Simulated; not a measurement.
What BLYP and CCSD(T) cost for C2H8AlNO

C2H8AlNO (SMILES C[O][Al]([CH3])[NH2]) has 13 atoms, and is taken here as neutral and with spin multiplicity 1. A run at the CCSD(T)/def2-TZVPP level (278 basis functions) finished in 3.7 min, on 4 threads of an Arm Neoverse V1.

Neighbour distances include: Al–O 1.69 Å, Al–N 1.76 Å, Al–C 1.95 Å, C–O 1.39 Å. Single points, computed with an electronic-structure code. Each run used 4 threads of an Arm Neoverse V1.

Method     Basis                       Energy (hartree)  Correlation energy (hartree)  HOMO–LUMO gap (eV)  Dipole (D)  Wall time  Notes
BLYP-D4    def2-TZVPP (278 functions)  −453.56595        –                             5.04                –           2.5 s
revPBE-D4  def2-TZVPP (278 functions)  −453.52139        –                             5.18                –           2.3 s
B97M-V     def2-TZVPP (278 functions)  −453.53421        –                             5.60                –           11 s
r²SCAN-D4  def2-TZVPP (278 functions)  −453.48067        –                             5.97                0.72        5.5 s      also forces
HSE06-D4   def2-TZVPP (278 functions)  −453.25049        –                             6.58                –           3.6 s
PBE0-D4    def2-TZVPP (278 functions)  −453.26850        –                             7.35                –           3.1 s
ωB97X-V    def2-TZVPP (278 functions)  −453.51681        –                             11.64               –           8.5 s
PBE-QIDH   def2-TZVPP (278 functions)  −453.14858        –                             –                   –           6.5 s      9 frozen orbitals
MP2        def2-QZVPP (538 functions)  −452.78440        −0.94838                      –                   –           32 s       9 frozen orbitals
RPA@PBE    def2-TZVPP (278 functions)  −453.21418        −1.44942                      –                   –           8.0 s      9 frozen orbitals
CCSD(T)    def2-TZVPP (278 functions)  −452.77763        −0.95977                      –                   –           3.7 min    9 frozen orbitals

With matching settings and hardware, PBE-QIDH/def2-TZVPP took about 2.6 times as long as BLYP-D4/def2-TZVPP, RPA@PBE/def2-TZVPP about 3.3 times and CCSD(T)/def2-TZVPP about 90 times. No ratio to BLYP-D4/def2-TZVPP is drawn for r²SCAN-D4/def2-TZVPP or MP2/def2-QZVPP, since the runs differ in settings.

The CCSD(T)/def2-TZVPP run was launched with:
    dft run in.yaml --threads 4 --pin off --events-out ev --progress --plain --max-ram 10444MiB

Each time is the wall time of a single run on a host shared with other jobs, which makes it rough. The program was a development build of December 2026, and later builds may differ in speed. Unless noted, its times include a search for a lower state from other starts. The results hold for the settings shown, and need not be converged.
